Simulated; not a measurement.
# Timings for C3H6B2N2: r²SCAN, CCSD(T) and more

C3H6B2N2 (SMILES Bc1c[nH]nc1B) has 13 atoms, and is taken here as neutral and with spin multiplicity 1. A run at the CCSD(T)/def2-SVP level (128 basis functions) needed 51 s, on 2 threads of an AMD EPYC (Zen 3). Every run below took under a minute.

Neighbour distances include: N–N 1.34 Å, C–N 1.34 to 1.35 Å, C–C 1.39 to 1.45 Å, B–C 1.53 to 1.54 Å. Single points, run with an electronic-structure code. Each run used 2 threads of an AMD EPYC (Zen 3).

| Method | Basis | Energy (hartree) | Correlation energy (hartree) | Wall time | Notes |
| --- | --- | --- | --- | --- | --- |
| MP2 | def2-TZVPP (301 functions) | −276.48505 | −1.07123 | 24 s | 7 frozen orbitals |
| CCSD(T) | def2-SVP (128 functions) | −276.06949 | −0.96250 | 51 s | 7 frozen orbitals |

No cost ratio is given, since the runs differ in settings.

Another geometry was used too. Neighbour distances include: N–N 1.32 Å, C–N 1.33 to 1.35 Å, C–C 1.39 to 1.44 Å, B–C 1.53 to 1.54 Å. Single point, computed with an electronic-structure code. Settings: def2-SVP (128 functions); no search from other starts. r²SCAN-D4 took 5.4 s on 2 threads of an AMD EPYC (Zen 3). Result: energy −276.70673 hartree, HOMO–LUMO gap 4.30 eV.

The CCSD(T)/def2-SVP run was launched with `dft run input.yaml --threads 2 --pin off --max-ram 5220MiB --events-out events.jsonl --progress --plain --runs-dir runs`.

Times are wall-clock times, each measured once on a host shared with other jobs, which makes it rough. The program was a development build of December 2026, and later builds may differ in speed. Unless noted, its times include a search for a lower state from other starts. The results hold for the settings shown, and need not be converged.
